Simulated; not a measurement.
# How long does r²SCAN take for Si2HClF2?

Si2HClF2 (SMILES F[Si][SiH](F)Cl) has 6 atoms, and is taken here as neutral and with spin multiplicity 3, which need not be its ground state. A run at the r²SCAN-D4/def2-SVP level (87 basis functions) took 11 s, on 1 thread of an AMD EPYC (Zen 3). Every run below took under a minute.

Neighbour distances: Si–Cl 2.02 Å, Si–Si 2.26 Å, Si–F 1.62 to 1.65 Å, Si–H 1.46 Å. Single points, computed with an electronic-structure code. Settings: unrestricted. Hardware for each run: 1 thread of an AMD EPYC (Zen 3).

| Method | Basis | Energy (hartree) | Wall time | Notes |
| --- | --- | --- | --- | --- |
| r²SCAN-D4 | def2-SVP (87 functions) | −1238.88790 | 11 s | no search from other starts |
| HF | STO-3G (38 functions) | −1222.44882 | 1.4 s |  |

No ratio is drawn from the two times, since the runs differ in settings.

The r²SCAN-D4/def2-SVP run was launched with `dft run input.yaml --threads 1 --pin off --max-ram 2610MiB --events-out events.jsonl --progress --plain --runs-dir runs`.

Each time is the wall time of a single run on a shared host, where other jobs can slow it. The program was a development build of December 2026, and later builds may differ in speed. Unless noted, its times include a search for a lower state from other starts. The results hold for the settings shown, and need not be converged.
